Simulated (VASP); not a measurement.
# Na7H8: results and run times by method

The system is a supercell of composition Na7H8. A run at the PBE0 level (15 atoms, 2×2×2 shifted k mesh) took 6.4 min in VASP, with 4 MPI ranks on an Intel Xeon Platinum 8375C (Ice Lake). Every run below took under ten minutes.

Cell: 15 atoms, edges of 9.586, 4.793 and 4.793 Å, angles of 90°, 14.68 Å³ per atom. Single points with forces, stress and populations, computed with VASP 6.6.1. Settings: plane waves to 400 eV with PAW (H, Na_pv); a 2×2×2 shifted k mesh; spin-polarised.

| Method | Gap (eV) | Pressure (GPa) | Largest force (eV/Å) | Net moment (μB) | Wall time | Hardware | Notes |
| --- | --- | --- | --- | --- | --- | --- | --- |
| PBEsol | 0.10 | 0.0 | 0.915 | 1.00 | 61 s | 1 MPI rank, Intel Xeon (Emerald Rapids) |  |
| PBE0 | 1.32 | 0.2 | 0.929 | 1.00 | 6.4 min | 4 MPI ranks, Intel Xeon Platinum 8375C (Ice Lake) | PRECFOCK = Fast; also fields on a grid |

No cost ratio is given, since the runs differ in hardware and settings. From PBEsol to PBE0 the gap goes from 0.10 to 1.32 eV. The forces show that the atoms are well away from equilibrium. The time of PBE0 includes a first step with PBE, which took 27 s.

Each step of the PBE0 run was launched with `mpirun -np 4 vasp_std > vasp.out`.

Each time is the wall time of a single run on a shared host, where other jobs can slow it. Gaps lie between the cell's highest filled and lowest empty level on the k mesh. Results belong to these settings; their convergence is not shown here.
